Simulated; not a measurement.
# The cost of calculations on CH3BOS2

CH3BOS2 has 8 atoms, and is taken here with a charge of +1 and with spin multiplicity 2. A run at the LC-ωPBE/cc-pVTZ-DK level (200 basis functions) finished in 11 s, on 2 threads of an Intel Xeon Platinum 8488C (Sapphire Rapids). Every run below took under a minute.

Neighbour distances include: S–S 2.09 Å, C–S 2.18 Å, B–S 1.88 to 1.92 Å, C–O 1.32 Å. Single point with forces, computed with an electronic-structure code. Settings: x2c-TZVPPall (219 functions); unrestricted. PBEsol took 5.5 s on 2 threads of an Intel Xeon Platinum 8488C (Sapphire Rapids). Result: energy −936.07529 hartree.

Another geometry was used too. Neighbour distances include: S–S 2.00 Å, C–S 2.09 Å, B–S 1.80 to 1.85 Å, C–O 1.26 Å. The geometry need not be a minimum. Single point with forces, run with an electronic-structure code. Settings: cc-pVTZ-DK (200 functions); unrestricted. LC-ωPBE took 11 s on 2 threads of an Intel Xeon Platinum 8488C (Sapphire Rapids). Result: energy −938.03731 hartree.

The LC-ωPBE/cc-pVTZ-DK run was launched with `dft run in.yaml --threads 2 --pin off --events-out ev --progress --plain --max-ram 4352MiB`.

Each time is the wall time of a single run on a shared host, where other jobs can slow it. The times of the program are those of a development build of December 2026. Unless noted, its times include a search for a lower state from other starts. Results belong to these settings; their convergence is not shown here.
